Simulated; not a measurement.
# The cost of calculations on InGeOF3

InGeOF3 has 6 atoms, and is taken here as neutral and with spin multiplicity 1. A run at the r²SCAN-D4/def2-SVP level (114 basis functions) finished in 2.0 s, on 2 threads of an Intel Xeon Platinum 8375C (Ice Lake).

Neighbour distances: In–O 2.46 Å, Ge–F 1.97 Å, Ge–O 2.02 Å, O–F 1.40 Å. Single points, run with an electronic-structure code. Each one ran with 2 threads of an Intel Xeon Platinum 8375C (Ice Lake).

| Method | Basis | Energy (hartree) | HOMO–LUMO gap (eV) | Wall time | Notes |
| --- | --- | --- | --- | --- | --- |
| r²SCAN-D4 | def2-SVP (114 functions) | −2641.26963 | 4.54 | 2.0 s | no search from other starts; core potential |
| HF | STO-3G (65 functions) | −8102.54191 | – | 1.1 s |  |

No cost ratio is given, since the runs differ in settings.

The r²SCAN-D4/def2-SVP run was launched with `dft run input.yaml --threads 2 --pin off --max-ram 4350MiB --events-out events.jsonl --progress --plain --runs-dir runs`.

Each time is the wall time of a single run on a shared host, where other jobs can slow it. The times of the program are those of a development build of December 2026. Unless noted, its times include a search for a lower state from other starts. Results belong to these settings; their convergence is not shown here.
